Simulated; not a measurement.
Ir3O5 at 8 levels of theory: results, times and hardware

Ir3O5 has 8 atoms, and is taken here as neutral and with spin multiplicity 2. A run at the RPA@PBE/def2-TZVP level (275 basis functions) finished in 24 s, on 4 threads of an AMD EPYC 7B13 (Zen 3), building on an earlier run.

Neighbour distances: Ir–Ir 2.41 to 2.56 Å, Ir–O 1.70 to 1.95 Å. Single points, computed with an electronic-structure code. Settings: def2-TZVP (275 functions); unrestricted; no search from other starts; core potential; started from an earlier run. Each one ran with 4 threads of an AMD EPYC 7B13 (Zen 3).

Method      Energy (hartree)  Correlation energy (hartree)  Dipole (D)  Wall time  Notes
LDA         −686.38139        –                             –           4.1 s
PBE-D4      −689.20540        –                             1.00        8.5 s      also forces
r²SCAN-D4   −689.35086        –                             –           47 s
HSE06-D4    −688.86241        –                             –           76 s
PBE0-D4     −688.87578        –                             –           76 s
r²SCANh-D4  −689.19364        –                             –           1.7 min
MP2         −687.19501        −2.55592                      –           47 s       5 frozen orbitals
RPA@PBE     −688.13948        −3.85335                      –           24 s       5 frozen orbitals

No ratio to PBE-D4 is drawn for the higher levels, since the runs differ in settings. ⟨S²⟩ of the unrestricted determinant reaches 3.27, against 0.75 for a pure spin state.

The RPA@PBE run was launched with:
    dft run in.yaml --threads 4 --pin off --events-out ev --progress --plain --max-ram 4787MiB

Times are wall-clock times, each measured once on a host shared with other jobs, which makes it rough. The times of the program are those of a development build of December 2026. The results hold for the settings shown, and need not be converged.
